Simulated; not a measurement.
# How long does CCSDT(Q) take for CGeO?

CGeO has 3 atoms, and is taken here with a charge of +1 and with spin multiplicity 2. A run at the CCSDT(Q)/cc-pVTZ level (103 basis functions) took 81 s, on one NVIDIA H100 GPU and 2 threads of an AMD EPYC 7R13 (Zen 3).

Neighbour distances: Ge–O 1.62 Å, Ge–C 1.91 Å. Single points, run with an electronic-structure code.

| Method | Basis | Energy (hartree) | Correlation energy (hartree) | Wall time | Hardware | Notes |
| --- | --- | --- | --- | --- | --- | --- |
| PBE | cc-pVTZ (103 functions) | −2189.39879 | – | 19 s | 1 × NVIDIA H100 + 2 threads, AMD EPYC 7R13 (Zen 3) | unrestricted |
| r²SCAN | cc-pVTZ (103 functions) | −2189.76022 | – | 27 s | 1 × NVIDIA H100 + 2 threads, AMD EPYC 7R13 (Zen 3) | unrestricted |
| HF | cc-pVTZ (103 functions) | −2187.63347 | – | 40 s | 1 thread, AMD EPYC 7R13 (Zen 3) | unrestricted |
| B3LYP | cc-pVTZ (103 functions) | −2189.86720 | – | 11 s | 1 × NVIDIA H100 + 2 threads, AMD EPYC 7R13 (Zen 3) | unrestricted |
| PBE0 | cc-pVTZ (103 functions) | −2189.42718 | – | 14 s | 1 × NVIDIA H100 + 2 threads, AMD EPYC 7R13 (Zen 3) | unrestricted |
| ωB97M-V | cc-pVTZ (103 functions) | −2189.67165 | – | 8.5 s | 1 × NVIDIA H100 + 2 threads, AMD EPYC 7R13 (Zen 3) | unrestricted |
| PBE-QIDH | cc-pVTZ (103 functions) | −2189.02179 | – | 9.0 s | 1 × NVIDIA H100 + 2 threads, AMD EPYC 7R13 (Zen 3) | 16 frozen orbitals; unrestricted |
| MP2 | cc-pVDZ (55 functions) | −2187.86524 | −0.36473 | 7.5 s | 1 thread, Arm Neoverse V1 | 16 frozen orbitals; restricted open-shell |
| RPA@PBE | cc-pVTZ (103 functions) | −2188.28071 | −0.74253 | 15 s | 1 × NVIDIA H100 + 2 threads, AMD EPYC 7R13 (Zen 3) | 16 frozen orbitals; unrestricted |
| SC-NEVPT2(3,3) | cc-pVDZ (55 functions) | −2187.85197 | – | 14 s | 1 thread, Arm Neoverse V1 | frozen core; restricted open-shell |
| CCSD(T) | cc-pVTZ (103 functions) | −2188.09056 | −0.48024 | 32 s | 1 × NVIDIA H100 + 2 threads, AMD EPYC 7R13 (Zen 3) | 16 frozen orbitals; restricted open-shell |
| CCSDT(Q) | cc-pVTZ (103 functions) | −2188.09398 | −0.48366 | 81 s | 1 × NVIDIA H100 + 2 threads, AMD EPYC 7R13 (Zen 3) | 16 frozen orbitals; restricted open-shell |

No ratio to PBE/cc-pVTZ is drawn for the higher levels, because of different hardware or settings or searches for a lower state. ⟨S²⟩ of the unrestricted determinant reaches 1.85, against 0.75 for a pure spin state. CCSDT(Q)/cc-pVTZ lies 3.42 millihartree below CCSD(T)/cc-pVTZ. The T1 diagnostic reaches 0.062, so coupled cluster is less dependable here than usual.

The CCSDT(Q)/cc-pVTZ run was launched with `dft run in.yaml --threads 2 --pin off --events-out ev --progress --plain --max-ram 24576MiB --backend cuda --devices 0, --max-vram 18GiB`.

Times are wall-clock times, each measured once on a host shared with other jobs, which makes it rough. Other jobs may have used the GPU too. The program was a development build of December 2026, and later builds may differ in speed. Unless noted, its times include a search for a lower state from other starts. Results belong to these settings; their convergence is not shown here.
